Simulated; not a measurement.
# Cs2CaBr4: results and run times by method

The system is a crystal of composition Cs2CaBr4. A relaxation of cell and atoms at the r²SCAN+rVV10 level (7 atoms, 4×4×6 k mesh) took 72 s, on 4 threads of an Arm Neoverse V1. Every run below took under five minutes.

Starting cell: 7 atoms, space group P4/mmm, edges of 8.306, 8.306 and 4.562 Å, angles of 90°, 44.96 Å³ per atom. Relaxation of cell and atoms, run with an electronic-structure code. Settings: plane waves to 500 eV with PAW; a 4×4×6 k mesh; no spin polarisation. r²SCAN+rVV10 took 72 s on 4 threads of an Arm Neoverse V1. Result: relaxed volume 44.96 Å³/atom, gap 3.20 eV.

Starting cell: 7 atoms, space group P4/mmm, edges of 7.955, 7.955 and 4.617 Å, angles of 90°, 41.74 Å³ per atom. Relaxation of cell and atoms, computed with an electronic-structure code. Settings: plane waves to 420 eV with PAW; a 4×4×4 k mesh; no spin polarisation. PBEsol took 16 s on 4 threads of an Arm Neoverse V1. Result: relaxed volume 44.96 Å³/atom, gap 2.93 eV.

The r²SCAN+rVV10 run was launched with `dft run input.yaml --threads 4 --pin off --max-ram 4608MiB --backend cpu --events-out ev --progress --plain --runs-dir out`.

Times are wall-clock times, each measured once on a shared host, where other jobs can slow it. The times of the program are those of a development build of December 2026. Gaps are read on the k mesh, which can miss the band edges. Results belong to these settings; their convergence is not shown here.
